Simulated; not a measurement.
Al2H2O2F4 at 11 levels of theory: results, times and hardware

Al2H2O2F4 has 10 atoms, and is taken here as neutral and with spin multiplicity 1. A run at the CCSD(T)/def2-SVP level (130 basis functions) took 9.5 s, on 4 threads of an Arm Neoverse V2. Every run below took under a minute.

Neighbour distances: Al–Al 2.75 Å, Al–F 1.64 Å, Al–O 1.82 Å, O–H 0.96 Å. Single points, computed with an electronic-structure code. Each run used 4 threads of an Arm Neoverse V2.

Method     Basis                       Energy (hartree)  Correlation energy (hartree)  HOMO–LUMO gap (eV)  Wall time  Notes
LDA        def2-TZVPP (298 functions)  −1030.98714       –                             7.22                2.1 s
BLYP-D4    def2-TZVPP (298 functions)  −1036.66196       –                             7.12                3.8 s
B97M-V     def2-TZVPP (298 functions)  −1036.38020       –                             8.00                15 s
r²SCAN-D4  def2-TZVPP (298 functions)  −1036.41277       –                             8.28                8.0 s      also forces
HSE06-D4   def2-TZVPP (298 functions)  −1035.88675       –                             9.32                6.5 s
PBE0-D4    def2-TZVPP (298 functions)  −1035.92183       –                             10.10               6.5 s
ωB97X-V    def2-TZVPP (298 functions)  −1036.42097       –                             14.60               13 s
PBE-QIDH   def2-TZVPP (298 functions)  −1035.69350       –                             –                   12 s       16 frozen orbitals
MP2        def2-TZVPP (298 functions)  −1034.93794       −1.63334                      –                   7.5 s      16 frozen orbitals
RPA@PBE    def2-TZVPP (298 functions)  −1035.63851       −2.43059                      –                   11 s       16 frozen orbitals
CCSD(T)    def2-SVP (130 functions)    −1033.70133       −1.27517                      –                   9.5 s      16 frozen orbitals

At the same numerical settings on the same kind of machine, PBE-QIDH/def2-TZVPP took about 5.6 times as long as LDA/def2-TZVPP, MP2/def2-TZVPP about 3.7 times and RPA@PBE/def2-TZVPP about 5.1 times. No ratio to LDA/def2-TZVPP is drawn for r²SCAN-D4/def2-TZVPP or CCSD(T)/def2-SVP, since the runs differ in settings.

The CCSD(T)/def2-SVP run was launched with:
    dft run in.yaml --threads 4 --pin off --events-out ev --progress --plain --max-ram 11315MiB

Each time is the wall time of a single run on a shared host, where other jobs can slow it. The program was a development build of December 2026, and later builds may differ in speed. Unless noted, its times include a search for a lower state from other starts. The results hold for the settings shown, and need not be converged.
